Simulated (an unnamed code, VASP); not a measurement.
# The cost of calculations on NaSnBr3

The system is a crystal of composition NaSnBr3. A relaxation of cell and atoms at the r²SCAN+rVV10 level (10 atoms, 4×4×4 k mesh) finished in 2.2 min in the unnamed code, on 4 threads of an Arm Neoverse V1.

Starting cell: 10 atoms, space group R-3, edges of 7.896 Å, angles of 57.4°, 32.70 Å³ per atom. Relaxation of cell and atoms, run with the unnamed code. Further output: fields on a grid. Settings: plane waves to 500 eV with PAW; a 4×4×4 k mesh; no spin polarisation. r²SCAN+rVV10 took 2.2 min on 4 threads of an Arm Neoverse V1. Result: relaxed volume 32.50 Å³/atom, gap 2.97 eV.

The cell is the same as at the start above. Single point with forces and stress, run with VASP 6.6.1. Settings: plane waves to 500 eV with PAW (Br, Na_pv, Sn_d); a 4×4×4 k mesh; no spin polarisation; PBEsol. Result: gap 2.59 eV, pressure 0.0 GPa, largest force 0.012 eV/Å.

The r²SCAN+rVV10 run was launched with `dft run input.yaml --threads 4 --pin off --max-ram 4608MiB --backend cpu --events-out ev --progress --plain --runs-dir out`.

Each time is the wall time of a single run on a host shared with other jobs, which makes it rough. The unnamed code was a development build of December 2026, and later builds may differ in speed. Gaps are read on the k mesh, which can miss the band edges. Results belong to these settings; their convergence is not shown here.
